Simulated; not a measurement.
The cost of calculations on C32H20N4Ni

C32H20N4Ni has 57 atoms, and is taken here as neutral and with spin multiplicity 3, which need not be its ground state. A run at the B3LYP-D4/def2-SVP level (635 basis functions) needed 26 s, on one NVIDIA H100 GPU and 2 threads of an AMD EPYC 7R13 (Zen 3), building on an earlier run.

Neighbour distances: Ni–N 2.02 Å, C–N 1.37 Å, C–C 1.37 to 1.49 Å, C–H 1.09 Å. Single points, computed with an electronic-structure code. Settings: unrestricted; no search from other starts; started from an earlier run. Hardware for each run: one NVIDIA H100 GPU and 2 threads of an AMD EPYC 7R13 (Zen 3).

Method     Basis                     Energy (hartree)  Wall time  Notes
PBE-D4     def2-SVP (635 functions)  −2955.74912       35 s       density fitting
r²SCAN-D4  def2-SVP (635 functions)  −2956.88487       40 s       density fitting
HF         STO-3G (218 functions)    −2914.02803       20 s
B3LYP-D4   def2-SVP (635 functions)  −2957.85103       26 s       density fitting
PBE0-D4    def2-SVP (635 functions)  −2955.84635       24 s       density fitting
ωB97M-V    def2-SVP (635 functions)  −2957.05696       83 s       density fitting

No ratio to PBE-D4/def2-SVP is drawn for the higher levels, because of a start from an earlier run. ⟨S²⟩ of the unrestricted determinant reaches 7.33, against 2.00 for a pure spin state. A busy host probably lengthened the run of HF/STO-3G.

The B3LYP-D4/def2-SVP run was launched with:
    dft run in.yaml --threads 2 --pin off --events-out ev --progress --plain --max-ram 32768MiB --backend cuda --devices 0, --max-vram 18GiB

Times are wall-clock times, each measured once on a host shared with other jobs, which makes it rough. Other jobs may have used the GPU too. The times of the program are those of a development build of December 2026. Results belong to these settings; their convergence is not shown here.
